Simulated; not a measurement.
# Timings for SiH7O2F: PBE, CCSD(T) and more

SiH7O2F has 11 atoms, and is taken here as neutral and with spin multiplicity 1. A run at the CCSD(T)/def2-TZVPP level (233 basis functions) needed 30 s, on 4 threads of an Intel Xeon 6975P-C (Granite Rapids).

Neighbour distances: Si–O 1.63 Å, Si–H 1.48 to 1.51 Å, F–H 0.96 Å, O–H 0.96 to 0.97 Å. No bond of normal length joins SiH4O, HF and H2O, which come within 1.57 Å. The geometry need not be a minimum. Single points, run with an electronic-structure code. Each one ran with 4 threads of an Intel Xeon 6975P-C (Granite Rapids).

| Method | Basis | Energy (hartree) | Correlation energy (hartree) | HOMO–LUMO gap (eV) | Wall time | Notes |
| --- | --- | --- | --- | --- | --- | --- |
| BLYP-D4 | def2-TZVPP (233 functions) | −544.14351 | – | – | 0.85 s |  |
| PBE-D4 | def2-TZVPP (233 functions) | −543.76507 | – | – | 0.75 s |  |
| B97M-V | def2-TZVPP (233 functions) | −544.01448 | – | – | 2.5 s |  |
| r²SCAN-D4 | def2-TZVPP (233 functions) | −544.03219 | – | – | 1.3 s |  |
| HF | STO-3G (31 functions) | −535.31772 | – | – | 0.10 s |  |
| B3LYP-D4 | def2-TZVPP (233 functions) | −544.21997 | – | – | 1.1 s |  |
| PBE0-D4 | def2-TZVPP (233 functions) | −543.79657 | – | 8.55 | 1.1 s |  |
| ωB97M-V | def2-TZVPP (233 functions) | −544.06520 | – | – | 2.7 s |  |
| PBE-QIDH | def2-TZVPP (233 functions) | −543.68264 | – | – | 2.1 s | 8 frozen orbitals |
| MP2 | def2-QZVPP (451 functions) | −543.37113 | −0.99639 | – | 8.5 s | 8 frozen orbitals |
| RPA@PBE | def2-TZVPP (233 functions) | −543.76289 | −1.46285 | – | 2.2 s | 8 frozen orbitals |
| CCSD(T) | def2-TZVPP (233 functions) | −543.33067 | −0.97741 | – | 30 s | 8 frozen orbitals |

With matching settings and hardware, PBE-QIDH/def2-TZVPP took about 0.86 times as long as B97M-V/def2-TZVPP, RPA@PBE/def2-TZVPP about 0.90 times and CCSD(T)/def2-TZVPP about 12 times. A ratio under one can come from fewer iterations or a quieter host. No ratio to B97M-V/def2-TZVPP is drawn for MP2/def2-QZVPP, since the runs differ in settings.

The CCSD(T)/def2-TZVPP run was launched with `dft run in.yaml --threads 4 --pin off --events-out ev --progress --plain --max-ram 9574MiB`.

Each time is the wall time of a single run on a shared host, where other jobs can slow it. The times of the program are those of a development build of December 2026. Unless noted, its times include a search for a lower state from other starts. Results belong to these settings; their convergence is not shown here.
